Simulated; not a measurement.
# ScSi71N95 at 3 levels of theory: results, times and hardware

The system is a supercell of composition ScSi71N95. A run at the HSE06 level (167 atoms, 1×1×1 k mesh) took 6.2 min, on 8 threads of an AMD EPYC 7R43 (Zen 3), building on an earlier run. Every run below took under ten minutes.

Cell: 167 atoms, edges of 13.273, 13.273 and 11.705 Å, angles of 90°, 90° and 120°, 10.69 Å³ per atom. Single points with forces, run with an electronic-structure code. Settings: a 1×1×1 k mesh; no spin polarisation.

| Method | Basis | Gap (eV) | Largest force (eV/Å) | Wall time | Hardware | Notes |
| --- | --- | --- | --- | --- | --- | --- |
| PBE | PAW (an earlier set), 420 eV | 2.29 | 0.015 | 16 s | 8 threads, AMD EPYC 7R43 (Zen 3) | started from an earlier run |
| r²SCAN | PAW (an earlier set), 500 eV | 2.64 | 0.348 | 39 s | 8 threads, AMD EPYC 7R43 (Zen 3) |  |
| HSE06 | PAW (an earlier set), 420 eV | 3.51 | 0.445 | 6.2 min | 8 threads, AMD EPYC 7R43 (Zen 3) | started from an earlier run; also populations and analysis of states |
| HSE06 | PAW (an earlier set), 420 eV | 3.51 | 0.445 | 21 s | 1 × NVIDIA H100 + 4 threads, AMD EPYC 7R13 (Zen 3) | started from an earlier run; also populations and analysis of states |

No ratio to PBE is drawn for r²SCAN, HSE06 (CPU) or HSE06 (GPU), since the runs differ in hardware or settings. From PBE to HSE06 (CPU) the gap goes from 2.29 to 3.51 eV.

The HSE06 (CPU) run was launched with `dft run input.yaml --threads 8 --pin off --max-ram 19783MiB --backend cpu --events-out ev --progress --plain --runs-dir out`.

Each time is the wall time of a single run on a shared host, where other jobs can slow it. Other jobs may have used the GPU too. The program was a development build of December 2026, and later builds may differ in speed. Gaps lie between the cell's highest filled and lowest empty level on the k mesh. Results belong to these settings; their convergence is not shown here.
